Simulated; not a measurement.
# Timings for C5H8FNO: r²SCAN, CCSD(T) and more

C5H8FNO (SMILES C=C(F)CC(O)=NC) has 16 atoms, and is taken here as neutral and with spin multiplicity 1. A run at the CCSD(T)/def2-SVP level (152 basis functions) finished in 2.1 min, on 2 threads of an Intel Xeon at 2.5 GHz (Skylake/Cascade Lake). Every run below took under five minutes.

Neighbour distances include: C–F 1.35 Å, C–O 1.35 Å, C–N 1.27 to 1.44 Å, C–C 1.33 to 1.52 Å. Single points, computed with an electronic-structure code. Hardware for each run: 2 threads of an Intel Xeon at 2.5 GHz (Skylake/Cascade Lake).

| Method | Basis | Energy (hartree) | Correlation energy (hartree) | Wall time | Notes |
| --- | --- | --- | --- | --- | --- |
| MP2 | def2-TZVPP (360 functions) | −424.38935 | −1.50672 | 51 s | 8 frozen orbitals |
| CCSD(T) | def2-SVP (152 functions) | −423.69252 | −1.30584 | 2.1 min | 8 frozen orbitals |

No ratio is drawn from the two times, since the runs differ in settings.

Another geometry was used too. Neighbour distances include: C–F 1.35 Å, C–O 1.36 Å, C–N 1.25 to 1.44 Å, C–C 1.32 to 1.51 Å. Single point, run with an electronic-structure code. Settings: def2-SVP (152 functions); no search from other starts. r²SCAN-D4 took 5.4 s on 2 threads of an Intel Xeon at 2.5 GHz (Skylake/Cascade Lake). Result: energy −424.58157 hartree, HOMO–LUMO gap 5.31 eV.

The CCSD(T)/def2-SVP run was launched with `dft run input.yaml --threads 2 --pin off --max-ram 5220MiB --events-out events.jsonl --progress --plain --runs-dir runs`.

Times are wall-clock times, each measured once on a shared host, where other jobs can slow it. The times of the program are those of a development build of December 2026. Unless noted, its times include a search for a lower state from other starts. The results hold for the settings shown, and need not be converged.
